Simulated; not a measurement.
# How long does ωB97X-V take for BSiH2SCl?

BSiH2SCl (SMILES B[Si](=S)Cl) has 6 atoms, and is taken here as neutral and with spin multiplicity 1. A geometry optimisation at the ωB97X-V/def2-SVP level (78 basis functions) needed 85 s, on 1 thread of an Arm Neoverse V2.

Neighbour distances at the start: Si–Cl 2.07 Å, Si–S 1.97 Å, B–Si 1.98 Å, B–H 1.21 Å. Geometry optimisations, run with an electronic-structure code. Settings: def2-SVP (78 functions). Each one ran with 1 thread of an Arm Neoverse V2.
- PBE-D4: 22 s; energy −1173.03796 hartree, dipole 1.99 D
- ωB97X-V: 85 s; energy −1173.39804 hartree, dipole 3.03 D

No cost ratio is given, because of possibly different numbers of steps.

The ωB97X-V run was launched with `dft run input.yaml --threads 1 --pin off --max-ram 2560MiB --backend cpu --events-out ev --progress --plain --runs-dir out`.

Times are wall-clock times, each measured once on a host shared with other jobs, which makes it rough. The times of the program are those of a development build of December 2026. Unless noted, its times include a search for a lower state from other starts. Results belong to these settings; their convergence is not shown here.
